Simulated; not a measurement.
# The cost of calculations on MgSiNH5

MgSiNH5 has 8 atoms, and is taken here as neutral and with spin multiplicity 1. A run at the r²SCAN-D4/def2-SVP level (75 basis functions) needed 9.4 s, on 1 thread of an AMD EPYC (Zen 3). Every run below took under ten seconds.

Neighbour distances include: Mg–Si 3.13 Å, Si–N 1.62 Å, Mg–N 2.34 Å, Si–H 1.46 to 1.47 Å. Single points, run with an electronic-structure code. Each one ran with 1 thread of an AMD EPYC (Zen 3).
- r²SCAN-D4 (def2-SVP, 75 functions; no search from other starts): 9.4 s; energy −546.96409 hartree
- HF (STO-3G, 28 functions): 0.71 s; energy −539.21933 hartree

No ratio is drawn from the two times, since the runs differ in settings. A busy host probably lengthened the run of r²SCAN-D4/def2-SVP.

The r²SCAN-D4/def2-SVP run was launched with `dft run input.yaml --threads 1 --pin off --max-ram 2610MiB --events-out events.jsonl --progress --plain --runs-dir runs`.

Each time is the wall time of a single run on a host shared with other jobs, which makes it rough. The program was a development build of December 2026, and later builds may differ in speed. Unless noted, its times include a search for a lower state from other starts. Results belong to these settings; their convergence is not shown here.
